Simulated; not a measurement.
CdPbTe2: results and run times by method

The system is a crystal of composition CdPbTe2. A relaxation of cell and atoms at the r²SCAN level (4 atoms, 10×10×8 k mesh) took 7.7 min, on 1 thread of an Intel Xeon Platinum 8175M (Skylake). Every run below took under ten minutes.

Starting cell: 4 atoms, space group P4/mmm, edges of 4.501, 4.501 and 6.369 Å, angles of 90°, 32.26 Å³ per atom. Relaxation of cell and atoms, computed with an electronic-structure code. Further output: fields on a grid. Settings: plane waves to 500 eV with PAW; a 10×10×8 k mesh; no spin polarisation. r²SCAN took 7.7 min on 1 thread of an Intel Xeon Platinum 8175M (Skylake). Result: relaxed volume 31.54 Å³/atom, no gap.

Starting cell: 4 atoms, space group P4/mmm, edges of 4.621, 4.621 and 6.533 Å, angles of 90°, 34.87 Å³ per atom. Relaxation of cell and atoms, run with an electronic-structure code. Settings: plane waves to 420 eV with PAW; a 10×10×8 k mesh; no spin polarisation. PBE took 2.1 min on 1 thread of an Arm Neoverse V1. Result: relaxed volume 32.25 Å³/atom, no gap.

The r²SCAN run was launched with:
    dft run input.yaml --threads 1 --pin off --max-ram 2560MiB --backend cpu --events-out ev --progress --plain --runs-dir out

Times are wall-clock times, each measured once on a shared host, where other jobs can slow it. The times of the program are those of a development build of December 2026. The results hold for the settings shown, and need not be converged.
